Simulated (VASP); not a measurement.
# What LDA and r²SCAN cost for Tc3Pt

The system is a crystal of composition Tc3Pt. A relaxation of cell and atoms at the r²SCAN-D3(BJ) level (4 atoms, 5×5×5 k mesh) finished in 2.7 min in VASP, with 1 MPI rank on an Intel Xeon.

Starting cell: 4 atoms, space group Pm-3m, edges of 3.868 Å, angles of 90°, 14.46 Å³ per atom. Relaxations of cell and atoms, run with VASP 6.6.1. Settings: no spin polarisation.

| Method | Basis | k mesh | Relaxed volume (Å³/atom) | Gap (eV) | Wall time | Hardware |
| --- | --- | --- | --- | --- | --- | --- |
| LDA | PAW (Pt, Tc_pv), 600 eV | 6×6×6 | 13.92 | none | 2.0 min | 1 MPI rank, virtual AMD Turin |
| r²SCAN-D3(BJ) | PAW (Pt, Tc_pv), 550 eV | 5×5×5 | 14.23 | none | 2.7 min | 1 MPI rank, Intel Xeon |

No ratio is drawn from the two times, since the runs differ in hardware and settings. The time of r²SCAN-D3(BJ) includes a first relaxation with PBE, which took 32 s. A busy host probably lengthened the run of LDA.

Each step of the r²SCAN-D3(BJ) run was launched with `mpirun -np 1 vasp_std > vasp.out`.

Times are wall-clock times, each measured once on a shared host, where other jobs can slow it. The results hold for the settings shown, and need not be converged.
